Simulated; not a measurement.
How long does r²SCAN take for ZnSnSiH4O?

ZnSnSiH4O has 8 atoms, and is taken here as neutral and with spin multiplicity 1. A run at the r²SCAN-D4/def2-SVP level (109 basis functions) took 2.7 s, on 2 threads of an Arm Neoverse V2. Every run below took under ten seconds.

Neighbour distances include: Zn–Sn 2.75 Å, Sn–Si 3.00 Å, Sn–O 2.28 Å, Zn–Si 2.56 Å. Single points, run with an electronic-structure code. Hardware for each run: 2 threads of an Arm Neoverse V2.

Method     Basis                     Energy (hartree)  HOMO–LUMO gap (eV)  Wall time  Notes
r²SCAN-D4  def2-SVP (109 functions)  −2360.40066       2.03                2.7 s      no search from other starts; core potential
HF         STO-3G (63 functions)     −8082.28462       –                   7.2 s

No cost ratio is given, since the runs differ in settings.

The r²SCAN-D4/def2-SVP run was launched with:
    dft run input.yaml --threads 2 --pin off --max-ram 4350MiB --events-out events.jsonl --progress --plain --runs-dir runs

Times are wall-clock times, each measured once on a shared host, where other jobs can slow it. The program was a development build of December 2026, and later builds may differ in speed. Unless noted, its times include a search for a lower state from other starts. Results belong to these settings; their convergence is not shown here.
